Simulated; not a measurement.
# CH6AlSi2 at 2 levels of theory: results, times and hardware

CH6AlSi2 has 10 atoms, and is taken here with a charge of +1 and with spin multiplicity 1. A run at the r²SCAN-D4/def2-SVP level (98 basis functions) took 3.3 s, on 1 thread of an Intel Xeon at 2.7 GHz. Every run below took under ten seconds.

Neighbour distances include: Al–Si 2.57 Å, Si–C 1.93 to 1.94 Å, Si–H 1.48 Å, Al–H 1.55 to 1.56 Å. Single points, run with an electronic-structure code. Each one ran with 1 thread of an Intel Xeon at 2.7 GHz.

| Method | Basis | Energy (hartree) | HOMO–LUMO gap (eV) | Wall time | Notes |
| --- | --- | --- | --- | --- | --- |
| r²SCAN-D4 | def2-SVP (98 functions) | −862.35991 | 2.46 | 3.3 s | no search from other starts |
| HF | STO-3G (38 functions) | −850.90078 | – | 0.37 s |  |

No cost ratio is given, since the runs differ in settings.

The r²SCAN-D4/def2-SVP run was launched with `dft run input.yaml --threads 1 --pin off --max-ram 2610MiB --events-out events.jsonl --progress --plain --runs-dir runs`.

Times are wall-clock times, each measured once on a shared host, where other jobs can slow it. The times of the program are those of a development build of December 2026. Unless noted, its times include a search for a lower state from other starts. Results belong to these settings; their convergence is not shown here.
